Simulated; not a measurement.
# ZnBHF: results and run times by method

ZnBHF has 4 atoms, and is taken here as neutral and with spin multiplicity 2. A run at the CCSD(T)/def2-TZVPP level (140 basis functions) took 29 s, on 2 threads of an Arm Neoverse V2. Every run below took under a minute.

Neighbour distances: Zn–F 1.75 Å, Zn–B 1.98 Å, B–H 1.19 Å. Single points, run with an electronic-structure code. Settings: def2-TZVPP (140 functions); unrestricted. Hardware for each run: 2 threads of an Arm Neoverse V2.

| Method | Energy (hartree) | Correlation energy (hartree) | Wall time | Notes |
| --- | --- | --- | --- | --- |
| PBE-D4 | −1904.26510 | – | 5.5 s |  |
| r²SCAN-D4 | −1904.59858 | – | 19 s |  |
| B3LYP-D4 | −1904.72893 | – | 4.8 s |  |
| PBE0-D4 | −1904.28646 | – | 6.5 s |  |
| ωB97M-V | −1904.53064 | – | 26 s |  |
| CCSD(T) | −1903.32327 | −0.82008 | 29 s | 11 frozen orbitals |

No ratio to PBE-D4 is drawn for the higher levels, because of different settings or searches for a lower state.

The CCSD(T) run was launched with `dft run in.yaml --threads 2 --pin off --events-out ev --progress --plain --max-ram 4352MiB`.

Each time is the wall time of a single run on a host shared with other jobs, which makes it rough. The program was a development build of December 2026, and later builds may differ in speed. Unless noted, its times include a search for a lower state from other starts. The results hold for the settings shown, and need not be converged.
